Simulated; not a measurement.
# What PBE and CCSD(T) cost for GaHO

GaHO has 3 atoms, and is taken here as neutral and with spin multiplicity 5, which need not be its ground state. A run at the CCSD(T)/cc-pVTZ level (87 basis functions) needed 39 s, on 1 thread of an AMD EPYC 7R13 (Zen 3). Every run below took under a minute.

Neighbour distances: Ga–O 1.84 Å, Ga–H 1.61 Å. Single points, run with an electronic-structure code. Settings: unrestricted.

| Method | Basis | Energy (hartree) | Correlation energy (hartree) | Wall time | Hardware | Notes |
| --- | --- | --- | --- | --- | --- | --- |
| PBE | cc-pVDZ (46 functions) | −1999.98746 | – | 3.1 s | 1 thread, AMD EPYC 7R13 (Zen 3) |  |
| B97M-V | cc-pVDZ (46 functions) | −1999.95793 | – | 7.5 s | 1 thread, AMD EPYC 7R13 (Zen 3) |  |
| r²SCAN | cc-pVDZ (46 functions) | −2000.31817 | – | 6.0 s | 1 thread, AMD EPYC 7R13 (Zen 3) |  |
| HF | cc-pVDZ (46 functions) | −1998.45955 | – | 1.6 s | 1 thread, AMD EPYC 7R13 (Zen 3) |  |
| B3LYP | cc-pVDZ (46 functions) | −2000.40706 | – | 2.3 s | 1 thread, AMD EPYC 7R13 (Zen 3) |  |
| PBE0 | cc-pVDZ (46 functions) | −2000.02694 | – | 2.5 s | 1 thread, AMD EPYC 7R13 (Zen 3) |  |
| ωB97M-V | cc-pVDZ (46 functions) | −2000.22157 | – | 9.0 s | 1 thread, AMD EPYC 7R13 (Zen 3) |  |
| B2PLYP | cc-pVDZ (46 functions) | −1999.87217 | – | 2.5 s | 1 thread, AMD EPYC 7R13 (Zen 3) | 15 frozen orbitals |
| B2PLYP | def2-QZVPP (176 functions) | −1999.99826 | – | 2.4 s | 1 × NVIDIA H100 + 2 threads, AMD EPYC 7R13 (Zen 3) | 15 frozen orbitals |
| RPA@PBE | cc-pVDZ (46 functions) | −1998.74139 | −0.34186 | 4.9 s | 1 thread, AMD EPYC 7R13 (Zen 3) | 15 frozen orbitals |
| CCSD(T) | cc-pVDZ (46 functions) | −1998.63675 | −0.17720 | 8.5 s | 1 thread, AMD EPYC 7R13 (Zen 3) | 15 frozen orbitals |
| CCSD(T) | cc-pVTZ (87 functions) | −1998.78392 | −0.22904 | 39 s | 1 thread, AMD EPYC 7R13 (Zen 3) | 15 frozen orbitals |
| CCSDT(Q) | cc-pVDZ (46 functions) | −1998.63904 | −0.17948 | 22 s | 1 thread, AMD EPYC 7R13 (Zen 3) | 15 frozen orbitals |

No ratio to PBE/cc-pVDZ is drawn for the higher levels, because of different hardware or settings or searches for a lower state. CCSDT(Q)/cc-pVDZ lies 2.29 millihartree below CCSD(T)/cc-pVDZ. The T1 diagnostic reaches 0.099, so coupled cluster is less dependable here than usual.

The CCSD(T)/cc-pVTZ run was launched with `dft run in.yaml --threads 1 --pin off --events-out ev --progress --plain --max-ram 4096MiB --backend cpu`.

Times are wall-clock times, each measured once on a host shared with other jobs, which makes it rough. Other jobs may have used the GPU too. The times of the program are those of a development build of December 2026. Unless noted, its times include a search for a lower state from other starts. The results hold for the settings shown, and need not be converged.
